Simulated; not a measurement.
# InSiNH8 at 11 levels of theory: results, times and hardware

InSiNH8 (SMILES [SiH3][NH2+][InH3-]) has 11 atoms, and is taken here as neutral and with spin multiplicity 1. A run at the CCSD(T)/def2-TZVPP level (235 basis functions) needed 95 s, on 4 threads of an Arm Neoverse V1.

Neighbour distances include: In–N 2.43 Å, Si–N 1.77 Å, In–H 1.73 to 1.74 Å, Si–H 1.48 to 1.49 Å. Single points, run with an electronic-structure code. Settings: core potential. Each one ran with 4 threads of an Arm Neoverse V1.

| Method | Basis | Energy (hartree) | Correlation energy (hartree) | HOMO–LUMO gap (eV) | Dipole (D) | Wall time | Notes |
| --- | --- | --- | --- | --- | --- | --- | --- |
| LDA | def2-TZVPP (235 functions) | −537.20746 | – | 4.49 | – | 1.1 s |  |
| revPBE-D4 | def2-TZVPP (235 functions) | −539.20195 | – | 4.68 | – | 1.8 s |  |
| B97M-V | def2-TZVPP (235 functions) | −539.14256 | – | 5.11 | – | 7.5 s |  |
| r²SCAN-D4 | def2-TZVPP (235 functions) | −539.22597 | – | 5.35 | 3.99 | 4.2 s | also forces |
| BHLYP-D4 | def2-TZVPP (235 functions) | −539.11141 | – | 8.39 | – | 2.6 s |  |
| HSE06-D4 | def2-TZVPP (235 functions) | −539.01205 | – | 5.82 | – | 2.7 s |  |
| PBE0-D4 | def2-TZVPP (235 functions) | −539.02481 | – | 6.58 | – | 2.4 s |  |
| PBE-QIDH | def2-TZVPP (235 functions) | −538.72602 | – | – | – | 4.4 s | 10 frozen orbitals |
| MP2 | def2-QZVPP (449 functions) | −538.17722 | −0.88220 | – | – | 16 s | 10 frozen orbitals |
| RPA@PBE | def2-TZVPP (235 functions) | −538.34703 | −1.11898 | – | – | 4.6 s | 10 frozen orbitals |
| CCSD(T) | def2-TZVPP (235 functions) | −538.01220 | −0.73094 | – | – | 95 s | 10 frozen orbitals |

On like hardware and at like settings, PBE-QIDH/def2-TZVPP took about 4.0 times as long as LDA/def2-TZVPP, RPA@PBE/def2-TZVPP about 4.1 times and CCSD(T)/def2-TZVPP about 86 times. No ratio to LDA/def2-TZVPP is drawn for r²SCAN-D4/def2-TZVPP or MP2/def2-QZVPP, since the runs differ in settings.

The CCSD(T)/def2-TZVPP run was launched with `dft run in.yaml --threads 4 --pin off --events-out ev --progress --plain --max-ram 10444MiB`.

Times are wall-clock times, each measured once on a shared host, where other jobs can slow it. The program was a development build of December 2026, and later builds may differ in speed. Unless noted, its times include a search for a lower state from other starts. Results belong to these settings; their convergence is not shown here.
